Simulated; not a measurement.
# C11H12Ru: results and run times by method

C11H12Ru has 24 atoms, and is taken here with a charge of −1 and with spin multiplicity 2. A run at the B3LYP-D4/def2-TZVP level (453 basis functions) finished in 10 s, on one NVIDIA H100 GPU and 2 threads of an AMD EPYC 7R13 (Zen 3), building on an earlier run.

Neighbour distances: Ru–C 2.16 to 2.21 Å, C–C 1.43 to 1.52 Å, C–H 1.10 to 1.12 Å. Single points, run with an electronic-structure code. Settings: def2-TZVP (453 functions); unrestricted; no search from other starts; density fitting; core potential. Each one ran with one NVIDIA H100 GPU and 2 threads of an AMD EPYC 7R13 (Zen 3).
- BLYP-D4 (started from an earlier run): 9.5 s; energy −521.25759 hartree
- PBE-D4 (started from an earlier run): 6.5 s; energy −520.95253 hartree
- r²SCAN-D4 (started from an earlier run): 13 s; energy −521.24381 hartree
- B3LYP-D4 (started from an earlier run): 10 s; energy −521.50168 hartree
- LC-ωPBE (started from an earlier run): 6.0 s; energy −521.14143 hartree
- PBE0-D4: 8.0 s; energy −520.93959 hartree

No ratio to PBE-D4 is drawn for the higher levels, because of different settings or a start from an earlier run. The highest filled level lies above zero in at least one run, where the extra charge is then held only by the finite basis.

The B3LYP-D4 run was launched with `dft run in.yaml --threads 2 --pin off --events-out ev --progress --plain --max-ram 22528MiB --backend cuda --devices 0, --max-vram 18GiB`.

Times are wall-clock times, each measured once on a host shared with other jobs, which makes it rough. Other jobs may have used the GPU too. The times of the program are those of a development build of December 2026. The results hold for the settings shown, and need not be converged.
